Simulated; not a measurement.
# Timings for Pb2S4: PBE, CCSD(T) and more

Pb2S4 has 6 atoms, and is taken here with a charge of +1 and with spin multiplicity 2. A run at the CCSD(T)/def2-SVP level (124 basis functions) took 22 s, on 4 threads of an AMD EPYC 9B45 (Zen 5), building on an earlier run. Every run below took under a minute.

Neighbour distances: Pb–Pb 3.54 Å, Pb–S 2.59 to 2.85 Å, S–S 2.15 Å. Single points, run with an electronic-structure code. Settings: unrestricted; no search from other starts; core potential. Each one ran with 4 threads of an AMD EPYC 9B45 (Zen 5).

| Method | Basis | Energy (hartree) | Correlation energy (hartree) | Wall time | Notes |
| --- | --- | --- | --- | --- | --- |
| PBE-D4 | def2-TZVP (248 functions) | −1977.90866 | – | 2.4 s | started from an earlier run |
| PBE0-D4 | def2-TZVP (248 functions) | −1977.94198 | – | 8.5 s |  |
| CCSD(T) | def2-SVP (124 functions) | −1973.93357 | −0.77512 | 22 s | 28 frozen orbitals; started from an earlier run |

No ratio to PBE-D4/def2-TZVP is drawn for PBE0-D4/def2-TZVP or CCSD(T)/def2-SVP, since the runs differ in settings.

The CCSD(T)/def2-SVP run was launched with `dft run in.yaml --threads 4 --pin off --events-out ev --progress --plain --max-ram 4787MiB`.

Each time is the wall time of a single run on a shared host, where other jobs can slow it. The program was a development build of December 2026, and later builds may differ in speed. Results belong to these settings; their convergence is not shown here.
